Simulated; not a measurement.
Timings for NaSi16O32: PBE, HSE06 and more

The system is a supercell of composition NaSi16O32 with a charge of +1 per cell. A run at the HSE06 level (49 atoms, 1×1×1 k mesh) took 24 s, on 8 threads of an Arm Neoverse V1, building on an earlier run. Every run below took under a minute.

Cell: 49 atoms, edges of 10.098 Å, angles of 119.6°, 119.6° and 90.7°, 14.95 Å³ per atom. Single points with forces, computed with an electronic-structure code. Settings: no spin polarisation. Each run used 8 threads of an Arm Neoverse V1.

Method  Basis                         k mesh         Gap (eV)  Largest force (eV/Å)  Wall time  Notes
PBE     PAW (an earlier set), 420 eV  2×2×2 shifted  5.74      0.035                 21 s       started from an earlier run; also populations and analysis of states
r²SCAN  PAW (an earlier set), 500 eV  1×1×1          5.93      0.306                 6.8 s
HSE06   PAW (an earlier set), 420 eV  1×1×1          7.09      0.365                 24 s       started from an earlier run; also populations and analysis of states

No ratio to PBE is drawn for r²SCAN or HSE06, since the runs differ in settings.

The HSE06 run was launched with:
    dft run input.yaml --threads 8 --pin off --max-ram 18841MiB --backend cpu --events-out ev --progress --plain --runs-dir out

Times are wall-clock times, each measured once on a shared host, where other jobs can slow it. The program was a development build of December 2026, and later builds may differ in speed. Gaps lie between the cell's highest filled and lowest empty level on the k mesh. The 1×1×1 mesh is coarse, and a denser one would cost more. The results hold for the settings shown, and need not be converged.
